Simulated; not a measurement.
# Timings for LiIn63P63: PBE, HSE06 and more

The system is a supercell of composition LiIn63P63 with a charge of +1 per cell. A run at the HSE06 level (127 atoms, 1×1×1 shifted k mesh) finished in 5.9 min, on one NVIDIA H100 GPU and 4 threads of an AMD EPYC 7R13 (Zen 3), building on an earlier run. Every run below took under ten minutes.

Cell: 127 atoms, edges of 16.711 Å, angles of 60°, 25.98 Å³ per atom. Single points with forces, computed with an electronic-structure code. Settings: spin-polarised; total moment held. Each one ran with one NVIDIA H100 GPU and 4 threads of an AMD EPYC 7R13 (Zen 3).
- PBE (plane waves to 420 eV with PAW (an earlier set); 2×2×2 shifted mesh; started from an earlier run; also populations, field gradients and analysis of states): 1.7 min; no gap, largest force 0.075 eV/Å, net moment 2.00 μB
- r²SCAN (plane waves to 500 eV with PAW (an earlier set); 2×2×2 shifted mesh): 53 s; no gap, largest force 0.144 eV/Å, net moment 2.00 μB
- HSE06 (plane waves to 420 eV with PAW (an earlier set); 1×1×1 shifted mesh; started from an earlier run; also populations, field gradients and analysis of states): 5.9 min; largest force 0.200 eV/Å

No ratio to PBE is drawn for r²SCAN or HSE06, since the runs differ in settings. At one k point in this cell, the results of HSE06 may be off.

Each time is the wall time of a single run on a host shared with other jobs, which makes it rough. Other jobs may have used the GPU too. The times of the program are those of a development build of December 2026. With spin, its times can include a search for a lower state. Results belong to these settings; their convergence is not shown here.
